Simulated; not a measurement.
How long does CCSDTQ take for AlPH?

AlPH has 3 atoms, and is taken here as neutral and with spin multiplicity 2. A run at the CCSDTQ/cc-pVDZ level (41 basis functions) needed 38 s, on one NVIDIA H100 GPU and 2 threads of an AMD EPYC 7R13 (Zen 3). Every run below took under five minutes.

Neighbour distances: Al–P 2.39 Å, P–H 1.43 Å. Single points, computed with an electronic-structure code.

Method         Basis                   Energy (hartree)  Correlation energy (hartree)  Wall time  Hardware                                            Notes
PBE            cc-pVTZ (82 functions)  −584.04902        –                             10 s       1 thread, AMD EPYC 7R13 (Zen 3)                     unrestricted
r²SCAN         cc-pVTZ (82 functions)  −584.28619        –                             20 s       1 thread, AMD EPYC 7R13 (Zen 3)                     unrestricted
HF             cc-pVTZ (82 functions)  −583.22482        –                             8.0 s      1 thread, AMD EPYC 7R13 (Zen 3)                     unrestricted
B3LYP          cc-pVTZ (82 functions)  −584.38597        –                             12 s       1 thread, AMD EPYC 7R13 (Zen 3)                     unrestricted
PBE0           cc-pVTZ (82 functions)  −584.09949        –                             14 s       1 thread, AMD EPYC 7R13 (Zen 3)                     unrestricted
ωB97M-V        cc-pVTZ (82 functions)  −584.30705        –                             22 s       1 thread, AMD EPYC 7R13 (Zen 3)                     unrestricted
B2PLYP         cc-pVTZ (82 functions)  −584.10364        –                             12 s       1 thread, AMD EPYC 7R13 (Zen 3)                     10 frozen orbitals; unrestricted
MP2            cc-pVDZ (41 functions)  −583.34252        −0.13842                      3.6 s      1 thread, Arm Neoverse V1                           10 frozen orbitals; unrestricted
RPA@PBE        cc-pVTZ (82 functions)  −583.56876        −0.37900                      14 s       1 thread, AMD EPYC 7R13 (Zen 3)                     10 frozen orbitals; unrestricted
MRCISD+Q(7,5)  6-31G (28 functions)    −583.22410        –                             2.3 s      1 thread, Arm Neoverse V1                           frozen core; restricted open-shell
CCSD(T)        cc-pVTZ (82 functions)  −583.44810        −0.22852                      18 s       1 thread, AMD EPYC 7R13 (Zen 3)                     10 frozen orbitals; restricted open-shell
CCSDT(Q)       6-31G (28 functions)    −583.22349        −0.09410                      7.5 s      1 thread, Arm Neoverse V1                           10 frozen orbitals; unrestricted
CCSDTQ         cc-pVDZ (41 functions)  −583.38782        −0.18796                      38 s       1 × NVIDIA H100 + 2 threads, AMD EPYC 7R13 (Zen 3)  10 frozen orbitals; restricted open-shell
full CI        6-31G (28 functions)    −583.22531        –                             3.2 min    1 thread, Arm Neoverse V1                           10 frozen orbitals; restricted open-shell

No ratio to PBE/cc-pVTZ is drawn for the higher levels, because of different hardware or settings or searches for a lower state. ⟨S²⟩ of the unrestricted determinant reaches 0.92, against 0.75 for a pure spin state. The T1 diagnostic reaches 0.082, so coupled cluster is less dependable here than usual. A busy host probably lengthened the run of CCSDTQ/cc-pVDZ.

The CCSDTQ/cc-pVDZ run was launched with:
    dft run in.yaml --threads 2 --pin off --events-out ev --progress --plain --max-ram 16896MiB --backend cuda --devices 0, --max-vram 18GiB

Times are wall-clock times, each measured once on a shared host, where other jobs can slow it. Other jobs may have used the GPU too. The times of the program are those of a development build of December 2026. Unless noted, its times include a search for a lower state from other starts. Results belong to these settings; their convergence is not shown here.
